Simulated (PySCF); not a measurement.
# The cost of calculations on C6H6Cl2F6

C6H6Cl2F6 (SMILES FC(Cl)C(F)C(F)(F)C(F)(F)CCCl) has 20 atoms, and is taken here as neutral and with spin multiplicity 1. An NMR calculation at the WP04/6-31G* level (216 basis functions) finished in 51 s in PySCF, on 1 thread of an AMD EPYC 7B13 (Zen 3). Every run below took under a minute.

Neighbour distances: C–Cl 1.78 Å, C–F 1.35 to 1.37 Å, C–C 1.52 to 1.56 Å, C–H 1.09 to 1.10 Å. NMR calculation, computed with PySCF 2.14.0 (with in-house routines). Settings: 6-31G* (216 functions); density fitting. WP04 took 51 s on 1 thread of an AMD EPYC 7B13 (Zen 3). Result: mean C shielding 100.3 ppm, mean H shielding 28.65 ppm, HOMO–LUMO gap 7.68 eV.

Another geometry was used too. Neighbour distances: C–Cl 1.76 to 1.77 Å, C–F 1.34 to 1.36 Å, C–C 1.52 to 1.55 Å, C–H 1.09 to 1.10 Å. Single point, computed with PySCF 2.14.0 (with in-house routines). Settings: 6-31G* (216 functions); density fitting. PBE took 54 s on 1 thread of an AMD EPYC 7B13 (Zen 3). Result: energy −1750.39549 hartree, HOMO–LUMO gap 6.33 eV, dipole 1.57 D.

Each time is the wall time of a single run on a host shared with other jobs, which makes it rough. The results hold for the settings shown, and need not be converged.
